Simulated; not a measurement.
# The cost of calculations on SnO2

SnO2 has 3 atoms, and is taken here with a charge of −1 and with spin multiplicity 4, which need not be its ground state. A run at the CCSD(T)/def2-TZVPPD level (136 basis functions) needed 14 s, on 4 threads of an Intel Xeon Platinum 8375C (Ice Lake), building on an earlier run. Every run below took under a minute.

Neighbour distances: Sn–O 2.04 Å. Single points, run with an electronic-structure code. Settings: unrestricted; no search from other starts; core potential; started from an earlier run. Hardware for each run: 4 threads of an Intel Xeon Platinum 8375C (Ice Lake).

| Method | Basis | Energy (hartree) | Correlation energy (hartree) | Wall time | Notes |
| --- | --- | --- | --- | --- | --- |
| LDA | def2-TZVPD (136 functions) | −363.33263 | – | 0.65 s |  |
| PBE-D4 | def2-TZVPD (136 functions) | −364.59486 | – | 1.2 s |  |
| r²SCAN-D4 | def2-TZVPD (136 functions) | −364.75284 | – | 3.5 s |  |
| HF | def2-TZVPD (136 functions) | −363.10980 | – | 1.4 s |  |
| LC-ωPBE | def2-TZVPD (136 functions) | −364.66498 | – | 2.9 s |  |
| PBE0-D4 | def2-TZVPD (136 functions) | −364.58278 | – | 2.8 s |  |
| PBE-QIDH | def2-TZVPD (136 functions) | −364.35065 | – | 2.9 s | 6 frozen orbitals |
| MP2 | def2-TZVPD (136 functions) | −363.79070 | −0.68090 | 1.4 s | 6 frozen orbitals |
| RPA@PBE | def2-TZVPD (136 functions) | −364.12939 | −1.16344 | 1.9 s | 6 frozen orbitals |
| CCSD(T) | def2-TZVPPD (136 functions) | −363.83528 | −0.72547 | 14 s | 6 frozen orbitals |

No ratio to PBE-D4/def2-TZVPD is drawn for the higher levels, because of different settings or a start from an earlier run. The highest filled level lies above zero in at least one run, where the extra charge is then held only by the finite basis.

The CCSD(T)/def2-TZVPPD run was launched with `dft run in.yaml --threads 4 --pin off --events-out ev --progress --plain --max-ram 3916MiB`.

Each time is the wall time of a single run on a shared host, where other jobs can slow it. The program was a development build of December 2026, and later builds may differ in speed. The results hold for the settings shown, and need not be converged.
